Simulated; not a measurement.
# What r²SCAN and PBE0 cost for C2H2Te

C2H2Te (SMILES C=C=[Te]) has 5 atoms, and is taken here as neutral and with spin multiplicity 3, which need not be its ground state. A run at the PBE0/def2-TZVPD level (151 basis functions) needed 12 s, on 1 thread of an Intel Xeon Platinum 8488C (Sapphire Rapids). Every run below took under a minute.

Neighbour distances: C–Te 1.94 Å, C–C 1.32 Å, C–H 1.10 Å. Single point, run with an electronic-structure code. Settings: def2-TZVPD (151 functions); unrestricted; core potential. PBE0 took 12 s on 1 thread of an Intel Xeon Platinum 8488C (Sapphire Rapids). Result: energy −345.25497 hartree.

Another geometry was used too. Neighbour distances: C–Te 1.91 Å, C–C 1.29 Å, C–H 1.08 Å. Single point, computed with an electronic-structure code. Settings: def2-SVP (64 functions); unrestricted; no search from other starts; core potential. r²SCAN-D4 took 2.9 s on 1 thread of an Intel Xeon Platinum 8488C (Sapphire Rapids). Result: energy −345.29852 hartree.

The PBE0/def2-TZVPD run was launched with `dft run input.yaml --threads 1 --pin off --max-ram 2610MiB --events-out events.jsonl --progress --plain --runs-dir runs`.

Times are wall-clock times, each measured once on a host shared with other jobs, which makes it rough. The program was a development build of December 2026, and later builds may differ in speed. Unless noted, its times include a search for a lower state from other starts. Results belong to these settings; their convergence is not shown here.
